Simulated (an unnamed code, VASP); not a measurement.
# How long does r²SCAN take for Cr2Ni?

The system is a crystal of composition Cr2Ni. A run at the r²SCAN level (6 atoms, 8×8×8 k mesh) took 35 s in the unnamed code, on 1 thread of an Intel Xeon Gold 6455B (Sapphire Rapids), building on an earlier run.

Starting cell: 6 atoms, space group Fd-3m, edges of 4.636 Å, angles of 60°, 11.74 Å³ per atom. Relaxation of cell and atoms, run with VASP 6.6.1. Settings: plane waves to 600 eV with PAW (Cr_pv, Ni); a 10×10×10 k mesh; no spin polarisation; PBE. Result: relaxed volume 11.76 Å³/atom, no gap.

Another cell: 6 atoms, space group Fd-3m, edges of 4.704 Å, angles of 60°, 12.27 Å³ per atom. Single point with forces, stress, bands on a path, DOS, Bader charges, populations and fields on a grid, run with the unnamed code. Settings: plane waves to 500 eV with PAW; an 8×8×8 k mesh; no spin polarisation; started from an earlier run. r²SCAN took 35 s on 1 thread of an Intel Xeon Gold 6455B (Sapphire Rapids). Result: no gap, pressure −14.0 GPa.

The r²SCAN run was launched with `dft run input.yaml --threads 1 --pin off --max-ram 2560MiB --backend cpu --events-out ev --progress --plain --runs-dir out`.

Times are wall-clock times, each measured once on a shared host, where other jobs can slow it. The times of the unnamed code are those of a development build of December 2026. Results belong to these settings; their convergence is not shown here.
